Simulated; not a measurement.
# What PBE and PBE0 cost for Se3

Se3 has 3 atoms, and is taken here as neutral and with spin multiplicity 3, which need not be its ground state. A run at the PBE0-D4/def2-TZVP level (144 basis functions) finished in 9.0 s, on 4 threads of an Arm Neoverse V1. Every run below took under ten seconds.

Neighbour distances: Se–Se 2.29 to 2.44 Å. Single points, computed with an electronic-structure code. Settings: def2-TZVP (144 functions); unrestricted; no search from other starts. Each one ran with 4 threads of an Arm Neoverse V1.
- PBE-D4 (started from an earlier run): 2.9 s; energy −7203.56062 hartree
- r²SCAN-D4 (started from an earlier run): 7.5 s; energy −7204.59220 hartree
- PBE0-D4: 9.0 s; energy −7203.77625 hartree

No ratio to PBE-D4 is drawn for r²SCAN-D4 or PBE0-D4, because of different settings or a start from an earlier run.

The PBE0-D4 run was launched with `dft run in.yaml --threads 4 --pin off --events-out ev --progress --plain --max-ram 3916MiB`.

Each time is the wall time of a single run on a shared host, where other jobs can slow it. The program was a development build of December 2026, and later builds may differ in speed. Results belong to these settings; their convergence is not shown here.
